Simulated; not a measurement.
# How long does CCSD(T) take for Ga2Te2?

Ga2Te2 has 4 atoms, and is taken here as neutral and with spin multiplicity 5, which need not be its ground state. A run at the CCSD(T)/def2-SVP level (116 basis functions) took 15 s, on 4 threads of an Intel Xeon 6975P-C (Granite Rapids), building on an earlier run.

Neighbour distances: Ga–Te 2.73 Å, Ga–Ga 2.69 Å. Single points, run with an electronic-structure code. Settings: unrestricted; no search from other starts; core potential; started from an earlier run. Each run used 4 threads of an Intel Xeon 6975P-C (Granite Rapids).

| Method | Basis | Energy (hartree) | Correlation energy (hartree) | Wall time | Notes |
| --- | --- | --- | --- | --- | --- |
| PBE-D4 | def2-TZVP (196 functions) | −4385.23053 | – | 2.1 s |  |
| r²SCAN-D4 | def2-TZVP (196 functions) | −4386.00261 | – | 4.4 s |  |
| CAM-B3LYP-D4 | def2-TZVP (196 functions) | −4386.01371 | – | 8.0 s |  |
| PBE0-D4 | def2-TZVP (196 functions) | −4385.33134 | – | 5.5 s |  |
| r²SCAN0-D4 | def2-TZVP (196 functions) | −4385.89123 | – | 8.0 s |  |
| MP2 | def2-TZVP (196 functions) | −4381.86032 | −1.30179 | 12 s | 26 frozen orbitals |
| CCSD(T) | def2-SVP (116 functions) | −4380.67772 | −0.63689 | 15 s | 26 frozen orbitals |

No ratio to PBE-D4/def2-TZVP is drawn for the higher levels, because of different settings or a start from an earlier run.

The CCSD(T)/def2-SVP run was launched with `dft run in.yaml --threads 4 --pin off --events-out ev --progress --plain --max-ram 4787MiB`.

Each time is the wall time of a single run on a host shared with other jobs, which makes it rough. The program was a development build of December 2026, and later builds may differ in speed. The results hold for the settings shown, and need not be converged.
